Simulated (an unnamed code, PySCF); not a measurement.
# The cost of calculations on C3H10NPSi

C3H10NPSi (SMILES CN(C)C([SiH3])=P) has 16 atoms, and is taken here as neutral and with spin multiplicity 1.

Neighbour distances include: C–P 1.72 Å, Si–C 1.90 Å, C–N 1.36 to 1.44 Å, P–H 1.39 Å. Single points, computed with the unnamed code. Hardware for each run: 4 threads of an Arm Neoverse V2.
- r²SCAN-D4 (def2-SVP, 142 functions; no search from other starts): 1.6 s; energy −805.41076 hartree
- HF (STO-3G, 48 functions): 0.16 s; energy −794.23502 hartree

No ratio is drawn from the two times, since the runs differ in settings.

Another geometry was used too. Neighbour distances include: C–P 1.71 Å, Si–C 1.90 Å, C–N 1.35 to 1.44 Å, P–H 1.40 Å. NMR calculation with field gradients and fields on a grid, run with PySCF 2.14.0 (with in-house routines). Settings: pcSseg-1 (166 functions); density fitting; PBE0. Result: mean C shielding 89.3 ppm, mean H shielding 27.93 ppm, HOMO–LUMO gap 4.95 eV.

The r²SCAN-D4/def2-SVP run was launched with `dft run input.yaml --threads 4 --pin off --max-ram 7830MiB --events-out events.jsonl --progress --plain --runs-dir runs`.

Each time is the wall time of a single run on a shared host, where other jobs can slow it. The times of the unnamed code are those of a development build of December 2026. Unless noted, its times include a search for a lower state from other starts. Results belong to these settings; their convergence is not shown here.
